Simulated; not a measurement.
Timings for CH4ClFOSi: LDA, CCSD(T) and more

CH4ClFOSi (SMILES FC(Cl)O[SiH3]) has 9 atoms, and is taken here as neutral and with spin multiplicity 1. A run at the CCSD(T)/def2-TZVPP level (233 basis functions) needed 82 s, on 4 threads of an AMD EPYC 7B13 (Zen 3). Every run below took under five minutes.

Neighbour distances include: C–Cl 1.80 Å, Si–O 1.68 Å, C–F 1.36 Å, C–O 1.34 Å. Single points, computed with an electronic-structure code. Each one ran with 4 threads of an AMD EPYC 7B13 (Zen 3).

Method      Basis                       Energy (hartree)  Correlation energy (hartree)  HOMO–LUMO gap (eV)  Dipole (D)  Wall time  Notes
LDA         def2-TZVPP (233 functions)  −961.22978        –                             6.47                –           1.1 s
BLYP-D4     def2-TZVPP (233 functions)  −965.38818        –                             6.61                –           1.7 s
B97M-V      def2-TZVPP (233 functions)  −965.16436        –                             7.29                –           6.0 s
r²SCAN-D4   def2-TZVPP (233 functions)  −965.26305        –                             7.37                1.28        3.2 s      also forces
HSE06-D4    def2-TZVPP (233 functions)  −964.90247        –                             8.22                –           2.6 s
PBE0-D4     def2-TZVPP (233 functions)  −964.92675        –                             9.00                –           2.3 s
r²SCANh-D4  def2-TZVPP (233 functions)  −965.24781        –                             8.25                –           3.6 s
B2PLYP      def2-TZVPP (233 functions)  −965.03149        –                             –                   –           3.8 s      13 frozen orbitals
MP2         def2-QZVPP (431 functions)  −964.15916        −1.04576                      –                   –           14 s       13 frozen orbitals
RPA@PBE     def2-TZVPP (233 functions)  −964.56336        −1.55204                      –                   –           4.3 s      13 frozen orbitals
CCSD(T)     def2-TZVPP (233 functions)  −964.12189        −1.04023                      –                   –           82 s       13 frozen orbitals

At the same numerical settings on the same kind of machine, B2PLYP/def2-TZVPP took about 3.4 times as long as LDA/def2-TZVPP, RPA@PBE/def2-TZVPP about 3.8 times and CCSD(T)/def2-TZVPP about 73 times. No ratio to LDA/def2-TZVPP is drawn for r²SCAN-D4/def2-TZVPP or MP2/def2-QZVPP, since the runs differ in settings.

The CCSD(T)/def2-TZVPP run was launched with:
    dft run in.yaml --threads 4 --pin off --events-out ev --progress --plain --max-ram 10444MiB

Times are wall-clock times, each measured once on a host shared with other jobs, which makes it rough. The times of the program are those of a development build of December 2026. Unless noted, its times include a search for a lower state from other starts. Results belong to these settings; their convergence is not shown here.
